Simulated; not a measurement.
# Timings for In3Ga5P8: PBEsol and HSE06

The system is a periodic cell of composition In3Ga5P8. A run at the HSE06+SOC level (128 atoms, 1×1×1 k mesh) needed 24 min, on one NVIDIA GB200 GPU and 8 threads of an Arm Neoverse V2.

Cell: 128 atoms, space group P1, edges of 15.843 Å, angles of 60°, 21.97 Å³ per atom. Single point with forces, populations and analysis of states, run with an electronic-structure code. Settings: plane waves to 420 eV with PAW; a 1×1×1 k mesh; noncollinear spin. HSE06+SOC took 24 min on one NVIDIA GB200 GPU and 8 threads of an Arm Neoverse V2. Result: gap 2.10 eV, largest force 0.134 eV/Å.

Starting cell: 128 atoms, space group P1, edges of 15.855 Å, angles of 60°, 22.02 Å³ per atom. Relaxation of the atoms and part of the cell, run with an electronic-structure code. Further output: populations. Settings: plane waves to 420 eV with PAW; a 1×1×1 shifted k mesh; no spin polarisation. PBEsol took 8.5 s on one NVIDIA GB200 GPU and 8 threads of an Arm Neoverse V2. Result: relaxed volume 21.97 Å³/atom, gap 1.63 eV.

The HSE06+SOC run was launched with `dft run in.yaml --threads 8 --pin off --max-ram 118750MiB --runs-dir r --events-out ev --progress --plain --backend cuda --devices 0, --max-vram 170GiB`.

Times are wall-clock times, each measured once on a shared host, where other jobs can slow it. Other jobs may have used the GPU too. The times of the program are those of a development build of December 2026. With spin, its times can include a search for a lower state. Gaps are read on the k mesh, which can miss the band edges. The results hold for the settings shown, and need not be converged.
